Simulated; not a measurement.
# What HF and r²SCAN cost for CH4FInO

CH4FInO (SMILES O[CH2][InH][F]) has 8 atoms, and is taken here as neutral and with spin multiplicity 1. A run at the r²SCAN-D4/def2-SVP level (88 basis functions) finished in 2.4 s, on 1 thread of an Arm Neoverse V2. Every run below took under ten seconds.

Neighbour distances include: In–F 1.99 Å, In–C 2.31 Å, C–O 1.38 Å, In–H 1.77 Å. Single points, run with an electronic-structure code. Hardware for each run: 1 thread of an Arm Neoverse V2.

| Method | Basis | Energy (hartree) | Wall time | Notes |
| --- | --- | --- | --- | --- |
| r²SCAN-D4 | def2-SVP (88 functions) | −405.48925 | 2.4 s | no search from other starts; core potential |
| HF | STO-3G (46 functions) | −5894.44012 | 0.50 s |  |

No ratio is drawn from the two times, since the runs differ in settings.

The r²SCAN-D4/def2-SVP run was launched with `dft run input.yaml --threads 1 --pin off --max-ram 2610MiB --events-out events.jsonl --progress --plain --runs-dir runs`.

Each time is the wall time of a single run on a shared host, where other jobs can slow it. The program was a development build of December 2026, and later builds may differ in speed. Unless noted, its times include a search for a lower state from other starts. Results belong to these settings; their convergence is not shown here.
